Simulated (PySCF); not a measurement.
# Timings for C6H8BrF: LDA and PBE0

C6H8BrF (SMILES C=C(Br)C(C)=CCF) has 16 atoms, and is taken here as neutral and with spin multiplicity 1. An NMR calculation at the PBE0/cc-pVDZ level (165 basis functions) took 17 s in PySCF, on 1 thread of an AMD EPYC 9R14 (Zen 4). Every run below took under a minute.

Neighbour distances: C–Br 1.92 Å, C–F 1.37 Å, C–C 1.33 to 1.50 Å, C–H 1.08 to 1.10 Å. NMR calculations, computed with PySCF 2.14.0 (with in-house routines). Settings: density fitting. Hardware for each run: 1 thread of an AMD EPYC 9R14 (Zen 4).

| Method | Basis | Mean C shielding (ppm) | Mean H shielding (ppm) | HOMO–LUMO gap (eV) | Wall time |
| --- | --- | --- | --- | --- | --- |
| LDA | 6-311G** (218 functions) | 72.5 | 27.20 | 3.74 | 32 s |
| PBE0 | cc-pVDZ (165 functions) | 93.4 | 27.54 | 5.75 | 17 s |

No cost ratio is given, since the runs differ in settings.

Each time is the wall time of a single run on a host shared with other jobs, which makes it rough. Results belong to these settings; their convergence is not shown here.
